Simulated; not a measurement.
# The cost of calculations on CH3Cl3NV

CH3Cl3NV has 9 atoms, and is taken here as neutral and with spin multiplicity 3, which need not be its ground state. A run at the r²SCAN-D4/def2-SVP level (128 basis functions) took 15 s, on 2 threads of an Arm Neoverse V2. Every run below took under a minute.

Neighbour distances: V–Cl 2.03 to 2.28 Å, V–N 1.61 Å, C–Cl 1.77 Å, C–H 1.09 Å. Single points, computed with an electronic-structure code. Settings: unrestricted. Each run used 2 threads of an Arm Neoverse V2.

| Method | Basis | Energy (hartree) | Wall time | Notes |
| --- | --- | --- | --- | --- |
| r²SCAN-D4 | def2-SVP (128 functions) | −2418.52179 | 15 s | no search from other starts |
| HF | STO-3G (58 functions) | −2389.88473 | 9.9 s |  |

No cost ratio is given, since the runs differ in settings. ⟨S²⟩ of the unrestricted determinant reaches 2.43, against 2.00 for a pure spin state.

The r²SCAN-D4/def2-SVP run was launched with `dft run input.yaml --threads 2 --pin off --max-ram 6090MiB --events-out events.jsonl --progress --plain --runs-dir runs`.

Times are wall-clock times, each measured once on a host shared with other jobs, which makes it rough. The program was a development build of December 2026, and later builds may differ in speed. Unless noted, its times include a search for a lower state from other starts. Results belong to these settings; their convergence is not shown here.
